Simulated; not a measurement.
# How long does CCSD(T) take for BSiHF2?

BSiHF2 (SMILES FB(F)[SiH]) has 5 atoms, and is taken here as neutral and with spin multiplicity 3, which need not be its ground state. A run at the CCSD(T)/def2-TZVPP level (149 basis functions) finished in 2.6 min, on 1 thread of an Intel Xeon 6975P-C (Granite Rapids). Every run below took under five minutes.

Neighbour distances: B–Si 1.90 Å, B–F 1.34 Å, Si–H 1.46 Å. Single points, run with an electronic-structure code. Settings: unrestricted. Each one ran with 1 thread of an Intel Xeon 6975P-C (Granite Rapids).
- r²SCAN-D4 (def2-SVP, 65 functions; no search from other starts): 2.1 s; energy −514.25978 hartree
- HF (STO-3G, 25 functions): 0.12 s; energy −506.64955 hartree

No cost ratio is given, since the runs differ in settings.

Another geometry was used too. Neighbour distances: B–Si 1.99 Å, B–F 1.32 Å, Si–H 1.50 Å. Single point, computed with an electronic-structure code. Settings: def2-TZVPP (149 functions); unrestricted. CCSD(T) (8 frozen orbitals) took 2.6 min on 1 thread of an Intel Xeon 6975P-C (Granite Rapids). Result: energy −513.94573 hartree, correlation energy −0.70782 hartree.

Another geometry was used too. Neighbour distances: B–Si 2.05 Å, B–F 1.32 Å, Si–H 1.53 Å. Single point, computed with an electronic-structure code. Settings: def2-TZVPD (169 functions); unrestricted. PBE0 took 5.4 s on 1 thread of an Intel Xeon 6975P-C (Granite Rapids). Result: energy −514.38933 hartree.

The CCSD(T)/def2-TZVPP run was launched with `dft run input.yaml --threads 1 --pin off --max-ram 2610MiB --events-out events.jsonl --progress --plain --runs-dir runs`.

Each time is the wall time of a single run on a shared host, where other jobs can slow it. The program was a development build of December 2026, and later builds may differ in speed. Unless noted, its times include a search for a lower state from other starts. The results hold for the settings shown, and need not be converged.
